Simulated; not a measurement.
# What PBE and CCSD(T) cost for CH8AlFSi

CH8AlFSi has 12 atoms, and is taken here as neutral and with spin multiplicity 1. A run at the CCSD(T)/def2-TZVPP level (258 basis functions) finished in 1.7 min, on 4 threads of an Arm Neoverse V1. Every run below took under five minutes.

Neighbour distances include: Al–Si 2.45 Å, Al–F 1.66 Å, Al–C 1.94 Å, Si–H 1.49 Å. No bond of normal length joins CH6AlFSi and H2, which come within 2.39 Å. Single points, computed with an electronic-structure code. Hardware for each run: 4 threads of an Arm Neoverse V1.

| Method | Basis | Energy (hartree) | Correlation energy (hartree) | HOMO–LUMO gap (eV) | Wall time | Notes |
| --- | --- | --- | --- | --- | --- | --- |
| BLYP-D4 | def2-TZVPP (258 functions) | −674.78470 | – | – | 1.9 s |  |
| PBE-D4 | def2-TZVPP (258 functions) | −674.36381 | – | – | 1.8 s |  |
| B97M-V | def2-TZVPP (258 functions) | −674.64398 | – | – | 8.0 s |  |
| r²SCAN-D4 | def2-TZVPP (258 functions) | −674.69055 | – | – | 3.7 s |  |
| HF | STO-3G (36 functions) | −664.72736 | – | – | 0.10 s |  |
| B3LYP-D4 | def2-TZVPP (258 functions) | −674.88222 | – | – | 2.3 s |  |
| PBE0-D4 | def2-TZVPP (258 functions) | −674.42793 | – | 6.64 | 2.7 s |  |
| ωB97M-V | def2-TZVPP (258 functions) | −674.70182 | – | – | 8.0 s |  |
| B2PLYP | def2-TZVPP (258 functions) | −674.47597 | – | – | 4.6 s | 12 frozen orbitals |
| MP2 | def2-QZVPP (494 functions) | −673.68873 | −0.72285 | – | 19 s | 12 frozen orbitals |
| RPA@PBE | def2-TZVPP (258 functions) | −674.05722 | −1.16977 | – | 4.4 s | 12 frozen orbitals |
| CCSD(T) | def2-TZVPP (258 functions) | −673.68752 | −0.74534 | – | 1.7 min | 12 frozen orbitals |

At the same numerical settings on the same kind of machine, B2PLYP/def2-TZVPP took about 2.6 times as long as PBE-D4/def2-TZVPP, RPA@PBE/def2-TZVPP about 2.5 times and CCSD(T)/def2-TZVPP about 59 times. No ratio to PBE-D4/def2-TZVPP is drawn for MP2/def2-QZVPP, since the runs differ in settings.

The CCSD(T)/def2-TZVPP run was launched with `dft run in.yaml --threads 4 --pin off --events-out ev --progress --plain --max-ram 9574MiB`.

Times are wall-clock times, each measured once on a shared host, where other jobs can slow it. The times of the program are those of a development build of December 2026. Unless noted, its times include a search for a lower state from other starts. The results hold for the settings shown, and need not be converged.
